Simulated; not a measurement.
GeNH3: results and run times by method

GeNH3 has 5 atoms, and is taken here with a charge of +1 and with spin multiplicity 4, which need not be its ground state. A run at the CCSDTQ/STO-3G level (26 basis functions) took 18 s, on 1 thread of an Arm Neoverse V2.

Neighbour distances: Ge–N 1.86 Å, Ge–H 1.55 Å, N–H 1.02 Å. Single points, computed with an electronic-structure code. Each one ran with 1 thread of an Arm Neoverse V2.

Method          Basis                   Energy (hartree)  Correlation energy (hartree)  Wall time  Notes
PBE             cc-pVDZ (56 functions)  −2132.64353       –                             2.9 s      unrestricted
r²SCAN          cc-pVDZ (56 functions)  −2132.99257       –                             8.0 s      unrestricted; also forces
HF              cc-pVDZ (56 functions)  −2131.12496       –                             0.99 s     unrestricted
B3LYP           cc-pVDZ (56 functions)  −2133.07698       –                             3.7 s      unrestricted
CAM-B3LYP       cc-pVDZ (56 functions)  −2133.11939       –                             4.9 s      unrestricted
r²SCANh         cc-pVDZ (56 functions)  −2132.98301       –                             7.5 s      unrestricted
B2PLYP          cc-pVDZ (56 functions)  −2132.55504       –                             4.7 s      15 frozen orbitals; unrestricted
MP2             cc-pVDZ (56 functions)  −2131.31520       −0.19023                      2.2 s      10 frozen orbitals; unrestricted
RPA@PBE         cc-pVDZ (56 functions)  −2131.45218       −0.37662                      5.0 s      15 frozen orbitals; unrestricted
SC-NEVPT2(7,6)  6-31G* (56 functions)   −2131.01275       –                             4.8 s      frozen core; restricted open-shell; also forces
CCSD(T)         cc-pVDZ (56 functions)  −2131.33956       −0.21460                      5.5 s      15 frozen orbitals; unrestricted; also forces
CCSDT(Q)        cc-pVDZ (56 functions)  −2131.34096       −0.21599                      27 s       15 frozen orbitals; unrestricted
CCSDTQ          STO-3G (26 functions)   −2106.99996       −0.07444                      18 s       15 frozen orbitals; restricted open-shell

No ratio to PBE/cc-pVDZ is drawn for the higher levels, because of different settings or searches for a lower state. CCSDT(Q)/cc-pVDZ lies 1.40 millihartree below CCSD(T)/cc-pVDZ.

The CCSDTQ/STO-3G run was launched with:
    dft run in.yaml --threads 1 --pin off --events-out ev --progress --plain --max-ram 2393MiB

Each time is the wall time of a single run on a shared host, where other jobs can slow it. The times of the program are those of a development build of December 2026. Unless noted, its times include a search for a lower state from other starts. The results hold for the settings shown, and need not be converged.
